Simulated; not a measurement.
# The cost of calculations on CH2KLiSSe

CH2KLiSSe has 7 atoms, and is taken here as neutral and with spin multiplicity 1. A run at the r²SCAN-D4/def2-SVP level (107 basis functions) finished in 3.3 s, on 2 threads of an Arm Neoverse V1. Every run below took under ten seconds.

Neighbour distances include: C–Se 1.96 Å, Li–Se 2.35 Å, K–S 2.87 Å, C–S 1.82 Å. Single points, computed with an electronic-structure code. Hardware for each run: 2 threads of an Arm Neoverse V1.
- r²SCAN-D4 (def2-SVP, 107 functions; no search from other starts): 3.3 s; energy −3445.97076 hartree
- HF (STO-3G, 52 functions): 0.32 s; energy −3405.86523 hartree

No ratio is drawn from the two times, since the runs differ in settings.

The r²SCAN-D4/def2-SVP run was launched with `dft run input.yaml --threads 2 --pin off --max-ram 4350MiB --events-out events.jsonl --progress --plain --runs-dir runs`.

Times are wall-clock times, each measured once on a shared host, where other jobs can slow it. The times of the program are those of a development build of December 2026. Unless noted, its times include a search for a lower state from other starts. The results hold for the settings shown, and need not be converged.
